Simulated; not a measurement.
# How long does r²SCAN take for Cs?

The system is a crystal of composition Cs. A run at the r²SCAN level (8 atoms, 4×4×4 k mesh) finished in 2.2 min, on 2 threads of an Arm Neoverse N1. Every run below took under five minutes.

Cell: 8 atoms, space group Pm-3n, edges of 9.965 Å, angles of 90°, 123.68 Å³ per atom. Single points with forces, stress, Bader charges and fields on a grid, run with an electronic-structure code. Settings: plane waves to 500 eV with PAW; a 4×4×4 k mesh; no spin polarisation. Each run used 2 threads of an Arm Neoverse N1.
- PBE: 92 s; no gap, pressure −0.1 GPa
- r²SCAN: 2.2 min; no gap, pressure 0.0 GPa

No cost ratio is given, since the runs differ in settings.

The r²SCAN run was launched with `dft run input.yaml --threads 2 --pin off --max-ram 4096MiB --backend cpu --events-out ev --progress --plain --runs-dir out`.

Times are wall-clock times, each measured once on a shared host, where other jobs can slow it. The program was a development build of December 2026, and later builds may differ in speed. Results belong to these settings; their convergence is not shown here.
